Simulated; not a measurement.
# FeCu31I32 at 2 levels of theory: results, times and hardware

The system is a supercell of composition FeCu31I32 with a charge of −1 per cell. A run at the HSE06 level (64 atoms, 1×1×1 shifted k mesh) took 1.7 min, on one NVIDIA GB200 GPU and 8 threads of an Arm Neoverse V2. Every run below took under five minutes.

Cell: 64 atoms, edges of 11.882 Å, angles of 90°, 26.21 Å³ per atom. Single point with forces, populations and analysis of states, run with an electronic-structure code. Settings: plane waves to 420 eV with PAW; a 1×1×1 shifted k mesh; no spin polarisation; symmetry off. HSE06 took 1.7 min on one NVIDIA GB200 GPU and 8 threads of an Arm Neoverse V2. Result: gap 1.63 eV, largest force 0.271 eV/Å.

Starting cell: 64 atoms, edges of 11.882 Å, angles of 90°, 26.21 Å³ per atom. Its atoms' positions may differ from those above. Relaxation of the atoms, computed with an electronic-structure code. Further output: populations. Settings: plane waves to 420 eV with PAW; a 1×1×1 shifted k mesh; no spin polarisation; symmetry off. PBEsol took 13 s on one NVIDIA GB200 GPU and 8 threads of an Arm Neoverse V2. Result: no gap.

The HSE06 run was launched with `dft run in.yaml --threads 8 --pin off --max-ram 118750MiB --runs-dir r --events-out ev --progress --plain --backend cuda --devices 0, --max-vram 170GiB`.

Times are wall-clock times, each measured once on a host shared with other jobs, which makes it rough. Other jobs may have used the GPU too. The times of the program are those of a development build of December 2026. Gaps lie between the cell's highest filled and lowest empty level on the k mesh. The 1×1×1 mesh is coarse, and a denser one would cost more. Results belong to these settings; their convergence is not shown here.
